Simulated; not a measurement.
# How long does PBE0 take for CrHO4?

CrHO4 has 6 atoms, and is taken here with a charge of −1 and with spin multiplicity 3, which need not be its ground state. A run at the PBE0-D4/def2-TZVPD level (217 basis functions) finished in 27 s, on 4 threads of an Arm Neoverse V1.

Neighbour distances: Cr–O 1.60 to 1.82 Å, O–H 0.97 Å. Single points, computed with an electronic-structure code. Settings: def2-TZVPD (217 functions); unrestricted; no search from other starts. Each run used 4 threads of an Arm Neoverse V1.
- PBE-D4 (started from an earlier run): 13 s; energy −1345.71073 hartree
- r²SCAN-D4 (started from an earlier run): 57 s; energy −1346.04917 hartree
- PBE0-D4: 27 s; energy −1345.62832 hartree

No ratio to PBE-D4 is drawn for r²SCAN-D4 or PBE0-D4, because of different settings or a start from an earlier run. The highest filled level lies above zero in at least one run, where the extra charge is then held only by the finite basis.

The PBE0-D4 run was launched with `dft run in.yaml --threads 4 --pin off --events-out ev --progress --plain --max-ram 3916MiB`.

Each time is the wall time of a single run on a shared host, where other jobs can slow it. The program was a development build of December 2026, and later builds may differ in speed. Results belong to these settings; their convergence is not shown here.
